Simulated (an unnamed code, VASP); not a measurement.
# How long does r²SCAN take for Pb3?

The system is a slab of composition Pb3. A run at the r²SCAN level (3 atoms, 9×9×1 k mesh) finished in 5.8 min in VASP, with 1 MPI rank on an AMD EPYC 9R45 (Zen 5).

Cell: 3 atoms, edges of 3.480, 3.480 and 20.590 Å, angles of 90°, 90° and 120°. Single points with forces and stress, computed with the unnamed code. Settings: all-electron LAPW; a 9×9×1 k mesh; no spin polarisation. Hardware for each run: 4 threads of an Arm Neoverse V1.
- LDA: no gap, largest force 0.082 eV/Å
- PBE: no gap, largest force 0.227 eV/Å

Another structure of this composition: 3 atoms, edges of 3.533, 3.533 and 22.769 Å, angles of 90°, 90° and 120°. Single point with forces and stress, run with VASP 6.6.1. Settings: plane waves to 520 eV with PAW (Pb_d); a 9×9×1 k mesh; no spin polarisation. r²SCAN took 5.8 min with 1 MPI rank on an AMD EPYC 9R45 (Zen 5). Result: no gap.

The time of r²SCAN includes a first step with PBE, which took 48 s.

Each step of the r²SCAN run was launched with `mpirun -np 1 vasp_std > vasp.out`.

Each time is the wall time of a single run on a host shared with other jobs, which makes it rough. The unnamed code was a development build of December 2026. The results hold for the settings shown, and need not be converged.
